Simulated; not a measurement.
# Ru2Pt4: results and run times by method

Ru2Pt4 has 6 atoms, and is taken here with a charge of +1 and with spin multiplicity 2. A run at the RPA@PBE/def2-TZVP level (240 basis functions) finished in 43 s, on 4 threads of an Arm Neoverse V1, building on an earlier run. Every run below took under five minutes.

Neighbour distances: Pt–Pt 2.59 to 3.26 Å, Ru–Pt 2.37 to 2.52 Å, Ru–Ru 2.91 Å. Single points, run with an electronic-structure code. Settings: def2-TZVP (240 functions); unrestricted; no search from other starts; core potential; started from an earlier run. Each one ran with 4 threads of an Arm Neoverse V1.

| Method | Energy (hartree) | Correlation energy (hartree) | Wall time | Notes |
| --- | --- | --- | --- | --- |
| PBE-D4 | −667.32921 | – | 24 s | also forces |
| r²SCAN-D4 | −667.33383 | – | 1.7 min |  |
| BHLYP-D4 | −666.09167 | – | 83 s |  |
| PBE0-D4 | −666.92381 | – | 2.4 min |  |
| B2PLYP | −665.96430 | – | 90 s | no frozen orbitals |
| MP2 | −664.32896 | −2.68177 | 89 s | no frozen orbitals |
| RPA@PBE | −665.06172 | −3.87519 | 43 s | no frozen orbitals |

No ratio to PBE-D4 is drawn for the higher levels, since the runs differ in settings. ⟨S²⟩ of the unrestricted determinant reaches 5.49, against 0.75 for a pure spin state.

The RPA@PBE run was launched with `dft run in.yaml --threads 4 --pin off --events-out ev --progress --plain --max-ram 4787MiB`.

Each time is the wall time of a single run on a host shared with other jobs, which makes it rough. The times of the program are those of a development build of December 2026. Results belong to these settings; their convergence is not shown here.
